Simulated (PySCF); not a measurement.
# C6H12O: results and run times by method

C6H12O (SMILES CC(C)(C)CC=O) has 19 atoms, and is taken here as neutral and with spin multiplicity 1. An NMR calculation at the PBE0/pcSseg-1 level (179 basis functions) finished in 83 s in PySCF, on 1 thread of an Intel Xeon at 2.5 GHz. Every run below took under five minutes.

Neighbour distances: C–O 1.20 Å, C–C 1.50 to 1.54 Å, C–H 1.09 to 1.11 Å. NMR calculations, computed with PySCF 2.14.0 (with in-house routines). Settings: density fitting.
- B97-D (pcseg-1, 158 functions): 26 s on 1 thread of an Intel Xeon Platinum 8488C (Sapphire Rapids); mean C shielding 126.5 ppm, mean H shielding 29.82 ppm, HOMO–LUMO gap 4.09 eV
- PBE0 (pcSseg-1, 179 functions; also fields on a grid): 83 s on 1 thread of an Intel Xeon at 2.5 GHz; mean C shielding 121.9 ppm, mean H shielding 29.64 ppm, HOMO–LUMO gap 6.72 eV

No ratio is drawn from the two times, since the runs differ in hardware and settings.

Times are wall-clock times, each measured once on a host shared with other jobs, which makes it rough. Results belong to these settings; their convergence is not shown here.
